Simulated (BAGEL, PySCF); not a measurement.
Timings for AlH2BrF: HF and M06-2X

AlH2BrF has 5 atoms, and is taken here as neutral and with spin multiplicity 2. A run at the M06-2X-D3(0)/aug-cc-pVDZ-DK level (104 basis functions) took 29 s in PySCF, on 1 thread of an Arm Neoverse V2. Every run below took under a minute.

Neighbour distances: Al–Br 2.32 Å, Al–F 1.69 Å, Al–H 1.58 Å. Single point, run with PySCF 2.14.0. Settings: aug-cc-pVDZ-DK (104 functions); unrestricted; sfX2C. M06-2X-D3(0) took 29 s on 1 thread of an Arm Neoverse V2. Result: energy −2950.27693 hartree, dipole 2.34 D.

The geometry is the same as above. Single point, run with BAGEL 1.2.2. Settings: aug-cc-pVDZ (104 functions); restricted open-shell; density fitting with qzvpp-jkfit. HF took 15 s on 1 thread of an Arm Neoverse N1. Result: energy −2914.92766 hartree, dipole 3.18 D.

The M06-2X-D3(0)/aug-cc-pVDZ-DK run was launched with:
    OMP_NUM_THREADS=1 python input.py

Times are wall-clock times, each measured once on a host shared with other jobs, which makes it rough. Results belong to these settings; their convergence is not shown here.
